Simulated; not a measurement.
# Timings for AlGeH3F: HF and r²SCAN

AlGeH3F has 6 atoms, and is taken here as neutral and with spin multiplicity 2. A run at the r²SCAN-D4/def2-SVP level (79 basis functions) took 4.5 s, on 1 thread of an Intel Xeon Platinum 8259CL (Cascade Lake).

Neighbour distances: Al–Ge 2.62 Å, Al–F 1.74 Å, Ge–H 1.83 Å, Al–H 1.54 to 1.85 Å. Single points, computed with an electronic-structure code. Settings: unrestricted. Each one ran with 1 thread of an Intel Xeon Platinum 8259CL (Cascade Lake).
- r²SCAN-D4 (def2-SVP, 79 functions; no search from other starts): 4.5 s; energy −2420.58781 hartree
- HF (STO-3G, 35 functions): 0.73 s; energy −2390.48245 hartree

No ratio is drawn from the two times, since the runs differ in settings.

The r²SCAN-D4/def2-SVP run was launched with `dft run input.yaml --threads 1 --pin off --max-ram 2610MiB --events-out events.jsonl --progress --plain --runs-dir runs`.

Each time is the wall time of a single run on a host shared with other jobs, which makes it rough. The times of the program are those of a development build of December 2026. Unless noted, its times include a search for a lower state from other starts. Results belong to these settings; their convergence is not shown here.
